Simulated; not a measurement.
Timings for SnSiPH3: HF and r²SCAN

SnSiPH3 (SMILES [SiH2]=[Sn]=[PH]) has 6 atoms, and is taken here as neutral and with spin multiplicity 1. A run at the r²SCAN-D4/def2-SVP level (77 basis functions) needed 3.6 s, on 1 thread of an Intel Xeon Platinum 8259CL (Cascade Lake). Every run below took under ten seconds.

Neighbour distances: Sn–P 2.40 Å, Sn–Si 2.51 Å, P–H 1.38 Å, Si–H 1.48 Å. Single points, computed with an electronic-structure code. Hardware for each run: 1 thread of an Intel Xeon Platinum 8259CL (Cascade Lake).

Method     Basis                    Energy (hartree)  HOMO–LUMO gap (eV)  Wall time  Notes
r²SCAN-D4  def2-SVP (77 functions)  −846.73068        2.58                3.6 s      no search from other starts; core potential
HF         STO-3G (48 functions)    −6587.41264       –                   1.6 s

No ratio is drawn from the two times, since the runs differ in settings.

The r²SCAN-D4/def2-SVP run was launched with:
    dft run input.yaml --threads 1 --pin off --max-ram 2610MiB --events-out events.jsonl --progress --plain --runs-dir runs

Times are wall-clock times, each measured once on a host shared with other jobs, which makes it rough. The times of the program are those of a development build of December 2026. Unless noted, its times include a search for a lower state from other starts. The results hold for the settings shown, and need not be converged.
